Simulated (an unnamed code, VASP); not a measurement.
# What HSE06 cost for Ca7Mg9S16

The system is a periodic cell of composition Ca7Mg9S16. A run at the HSE06 level (64 atoms, 1×1×1 k mesh) needed 5.1 min in the unnamed code, on 7 threads of an Arm Neoverse V2.

Cell: 64 atoms, space group P1, edges of 10.791 Å, angles of 90°, 19.64 Å³ per atom. Single point with forces, populations and analysis of states, run with the unnamed code. Settings: plane waves to 420 eV with PAW; a 1×1×1 k mesh; no spin polarisation. HSE06 took 5.1 min on 7 threads of an Arm Neoverse V2. Result: gap 3.74 eV, largest force 0.108 eV/Å.

The cell is the same as above. Single point with forces and stress, computed with VASP 6.6.1. Settings: plane waves to 520 eV with PAW (Ca_sv, Mg, S); a 1×1×1 shifted k mesh; no spin polarisation. PBEsol result: gap 3.73 eV, pressure 0.0 GPa, largest force 0.033 eV/Å.

Each time is the wall time of a single run on a shared host, where other jobs can slow it. The unnamed code was a development build of December 2026, and later builds may differ in speed. Gaps are read on the k mesh, which can miss the band edges. The results hold for the settings shown, and need not be converged.
